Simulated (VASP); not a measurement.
# How long does HSE06 take for PuN?

The system is a crystal of composition PuN. A run at the HSE06 level (2 atoms, 2×2×2 k mesh) needed 7.6 min in VASP, with 1 MPI rank on an Intel Xeon Platinum 8259CL (Cascade Lake). Every run below took under ten minutes.

Cell: 2 atoms, space group R3m, edges of 3.468 Å, angles of 60°, 14.75 Å³ per atom. Single points with forces, stress and populations, computed with VASP 6.6.1. Settings: spin-polarised.

| Method | Basis | k mesh | Gap (eV) | Pressure (GPa) | Largest force (eV/Å) | Net moment (μB) | Wall time | Hardware |
| --- | --- | --- | --- | --- | --- | --- | --- | --- |
| PBE | PAW (N, Pu), 800 eV | 3×3×3 | none | 0.8 | 0.504 | 4.56 | 23 s | 1 MPI rank, AMD EPYC 9R14 (Zen 4) |
| HSE06 | PAW (N, Pu), 640 eV | 2×2×2 | none | −9.4 | 0.516 | 4.25 | 7.6 min | 1 MPI rank, Intel Xeon Platinum 8259CL (Cascade Lake) |

No cost ratio is given, since the runs differ in hardware and settings. The forces show that the atoms are well away from equilibrium. The time of HSE06 includes a first step with PBE, which took 21 s.

Each step of the HSE06 run was launched with `mpirun -np 1 vasp_std > vasp.out`.

Each time is the wall time of a single run on a host shared with other jobs, which makes it rough. The 2×2×2 and 3×3×3 meshes are coarse, and a denser one would cost more. Some runs may not have reached the lowest state. Results belong to these settings; their convergence is not shown here.
